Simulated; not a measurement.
# Timings for Pd3Tl: LDA, r²SCAN and more

The system is a crystal of composition Pd3Tl. A relaxation of cell and atoms at the r²SCAN level (4 atoms, 14×14×14 k mesh) needed 12 min, on 1 thread of an Arm Neoverse V2.

Starting cell: 4 atoms, space group I4/mmm, edges of 4.759 Å, angles of 128.4°, 128.4° and 76.1°, 16.11 Å³ per atom. Relaxations of cell and atoms, run with an electronic-structure code. Settings: no spin polarisation.

| Method | Basis | k mesh | Relaxed volume (Å³/atom) | Gap (eV) | Wall time | Hardware | Notes |
| --- | --- | --- | --- | --- | --- | --- | --- |
| LDA | PAW, 420 eV | 14×14×14 | 15.63 | none | 4.1 min | 1 thread, Arm Neoverse V1 |  |
| PBEsol | PAW, 420 eV | 14×14×14 | 16.10 | none | 2.7 min | 1 thread, Arm Neoverse V1 |  |
| r²SCAN | PAW, 500 eV | 14×14×14 | 16.52 | none | 12 min | 1 thread, Arm Neoverse V2 | also fields on a grid |
| r²SCAN | PAW, 500 eV | 16×16×16 | 16.52 | none | 12 min | 1 thread, Arm Neoverse V2 | also fields on a grid |

No ratio to LDA is drawn for r²SCAN (14×14×14 mesh) or r²SCAN (16×16×16 mesh), since the runs differ in hardware and settings.

The r²SCAN (14×14×14 mesh) run was launched with `dft run input.yaml --threads 1 --pin off --max-ram 2560MiB --backend cpu --events-out ev --progress --plain --runs-dir out`.

Times are wall-clock times, each measured once on a shared host, where other jobs can slow it. The times of the program are those of a development build of December 2026. The results hold for the settings shown, and need not be converged.
